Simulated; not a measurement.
# C5H9NSi: results and run times by method

C5H9NSi (SMILES Cc1cccn1[SiH3]) has 16 atoms, and is taken here as neutral and with spin multiplicity 1. A run at the CCSD(T)/def2-SVP level (147 basis functions) needed 23 s, on 4 threads of an Arm Neoverse V2.

Neighbour distances include: Si–N 1.77 Å, C–N 1.39 Å, C–C 1.37 to 1.49 Å, Si–H 1.49 Å. Single points, run with an electronic-structure code. Each run used 4 threads of an Arm Neoverse V2.
- MP2 (def2-TZVPP, 354 functions; 11 frozen orbitals): 7.8 s; energy −539.21452 hartree, correlation energy −1.14596 hartree
- CCSD(T) (def2-SVP, 147 functions; 11 frozen orbitals): 23 s; energy −538.72986 hartree, correlation energy −1.03655 hartree

No ratio is drawn from the two times, since the runs differ in settings.

Another geometry was used too. Neighbour distances include: Si–N 1.75 Å, C–N 1.38 Å, C–C 1.36 to 1.49 Å, Si–H 1.46 Å. Single point, run with an electronic-structure code. Settings: def2-SVP (147 functions); no search from other starts. r²SCAN-D4 took 1.6 s on 4 threads of an Arm Neoverse V2. Result: energy −539.74846 hartree.

The CCSD(T)/def2-SVP run was launched with `dft run input.yaml --threads 4 --pin off --max-ram 7830MiB --events-out events.jsonl --progress --plain --runs-dir runs`.

Each time is the wall time of a single run on a host shared with other jobs, which makes it rough. The program was a development build of December 2026, and later builds may differ in speed. Unless noted, its times include a search for a lower state from other starts. The results hold for the settings shown, and need not be converged.
